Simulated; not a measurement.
# C2H7BrGe at 8 levels of theory: results, times and hardware

C2H7BrGe (SMILES [CH3][GeH2][CH2]Br) has 11 atoms, and is taken here as neutral and with spin multiplicity 1. A run at the CCSD(T)/def2-TZVPP level (256 basis functions) needed 19 s, on one NVIDIA H100 GPU and 2 threads of an AMD EPYC 7R13 (Zen 3). Every run below took under a minute.

Neighbour distances: C–Br 1.94 Å, Ge–C 1.95 to 1.97 Å, Ge–H 1.54 Å, C–H 1.09 Å. Single points, run with an electronic-structure code.

| Method | Basis | Energy (hartree) | Correlation energy (hartree) | HOMO–LUMO gap (eV) | Dipole (D) | Wall time | Hardware | Notes |
| --- | --- | --- | --- | --- | --- | --- | --- | --- |
| PBE-D4 | def2-TZVPP (256 functions) | −4730.80220 | – | 5.20 | 1.52 | 4.4 s | 2 threads, AMD EPYC 7R13 (Zen 3) | also forces |
| r²SCAN-D4 | def2-TZVPP (256 functions) | −4731.54371 | – | 5.74 | 1.64 | 8.5 s | 2 threads, AMD EPYC 7R13 (Zen 3) | also forces |
| B3LYP-D4 | def2-TZVPP (256 functions) | −4731.71315 | – | 6.92 | 1.60 | 11 s | 2 threads, AMD EPYC 7R13 (Zen 3) | also forces |
| PBE0-D4 | def2-TZVPP (256 functions) | −4730.96383 | – | 7.42 | – | 7.5 s | 2 threads, AMD EPYC 7R13 (Zen 3) |  |
| ωB97M-V | def2-TZVPP (256 functions) | −4731.30032 | – | 11.57 | 1.62 | 23 s | 2 threads, AMD EPYC 7R13 (Zen 3) | also forces |
| B2PLYP | def2-TZVPP (256 functions) | −4730.78500 | – | – | – | 12 s | 2 threads, AMD EPYC 7R13 (Zen 3) | 20 frozen orbitals |
| MP2 | def2-QZVPP (502 functions) | −4729.22355 | −1.50140 | – | – | 18 s | 1 × NVIDIA H100 + 2 threads, AMD EPYC 7R13 (Zen 3) | 20 frozen orbitals |
| CCSD(T) | def2-TZVPP (256 functions) | −4728.59591 | −0.96876 | – | – | 19 s | 1 × NVIDIA H100 + 2 threads, AMD EPYC 7R13 (Zen 3) | 20 frozen orbitals |

On like hardware and at like settings, r²SCAN-D4/def2-TZVPP took about 1.9 times as long as PBE-D4/def2-TZVPP, and ωB97M-V/def2-TZVPP about 5.1 times. No ratio to PBE-D4/def2-TZVPP is drawn for some of the others, since the runs differ in hardware or settings.

Neighbour distances at the start: C–Br 1.96 Å, Ge–C 1.96 to 1.98 Å, Ge–H 1.55 to 1.56 Å, C–H 1.11 Å. Geometry optimisation, computed with an electronic-structure code. Settings: def2-TZVP (200 functions). PBE0-D4 took 24 s on one NVIDIA H100 GPU and 2 threads of an AMD EPYC 7R13 (Zen 3). Result: energy −4730.96155 hartree, dipole 1.63 D.

The CCSD(T)/def2-TZVPP run was launched with `dft run in.yaml --threads 2 --pin off --events-out ev --progress --plain --max-ram 32768MiB --backend cuda --devices 0, --max-vram 18GiB`.

Times are wall-clock times, each measured once on a host shared with other jobs, which makes it rough. Other jobs may have used the GPU too. The times of the program are those of a development build of December 2026. Unless noted, its times include a search for a lower state from other starts. Results belong to these settings; their convergence is not shown here.
